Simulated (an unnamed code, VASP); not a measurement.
# What HSE06 cost for Cu8Br2Cl6

The system is an interface cell of composition Cu8Br2Cl6. A run at the HSE06 level (16 atoms, 4×4×1 k mesh) took 37 s in the unnamed code, on one NVIDIA H100 GPU and 2 threads of an AMD EPYC 7R13 (Zen 3).

Cell: 16 atoms, edges of 3.949, 3.949 and 19.999 Å, angles of 90°. Single point with forces, populations and analysis of states, run with the unnamed code. Settings: plane waves to 420 eV with PAW; a 4×4×1 k mesh; no spin polarisation. HSE06 took 37 s on one NVIDIA H100 GPU and 2 threads of an AMD EPYC 7R13 (Zen 3). Result: gap 2.35 eV, largest force 0.054 eV/Å.

The cell is the same as above. Single point with forces and stress, computed with VASP 6.6.1. Settings: plane waves to 520 eV with PAW (Br, Cl, Cu); a 6×6×1 k mesh; no spin polarisation; PBEsol. Result: gap 0.48 eV, largest force 0.009 eV/Å.

The HSE06 run was launched with `dft run in.yaml --threads 2 --pin off --max-ram 20900MiB --runs-dir r --events-out ev --progress --plain --backend cuda --devices 0, --max-vram 18GiB`.

Times are wall-clock times, each measured once on a shared host, where other jobs can slow it. Other jobs may have used the GPU too. The times of the unnamed code are those of a development build of December 2026. Gaps lie between the cell's highest filled and lowest empty level on the k mesh. Results belong to these settings; their convergence is not shown here.
